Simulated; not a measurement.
# What PBE0 and CCSD(T) cost for NaSiH2Br

NaSiH2Br has 5 atoms, and is taken here as neutral and with spin multiplicity 1. A run at the CCSD(T)/def2-TZVPP level (150 basis functions) needed 44 s, on 2 threads of an Intel Xeon at 2.5 GHz (Skylake/Cascade Lake). Every run below took under a minute.

Neighbour distances include: Si–Br 2.49 Å, Na–Br 2.70 Å, Na–Si 2.78 Å, Si–H 1.51 to 1.57 Å. Single points, computed with an electronic-structure code. Hardware for each run: 2 threads of an Intel Xeon at 2.5 GHz (Skylake/Cascade Lake).

| Method | Basis | Energy (hartree) | Correlation energy (hartree) | HOMO–LUMO gap (eV) | Dipole (D) | Wall time | Notes |
| --- | --- | --- | --- | --- | --- | --- | --- |
| PBE0 | def2-TZVPD (153 functions) | −3026.66391 | – | 3.74 | 7.56 | 18 s | also forces |
| CCSD(T) | def2-TZVPP (150 functions) | −3025.03580 | −0.62551 | – | – | 44 s | 15 frozen orbitals |

No ratio is drawn from the two times, since the runs differ in settings.

The CCSD(T)/def2-TZVPP run was launched with `dft run input.yaml --threads 2 --pin off --max-ram 4350MiB --events-out events.jsonl --progress --plain --runs-dir runs`.

Times are wall-clock times, each measured once on a shared host, where other jobs can slow it. The times of the program are those of a development build of December 2026. Unless noted, its times include a search for a lower state from other starts. Results belong to these settings; their convergence is not shown here.
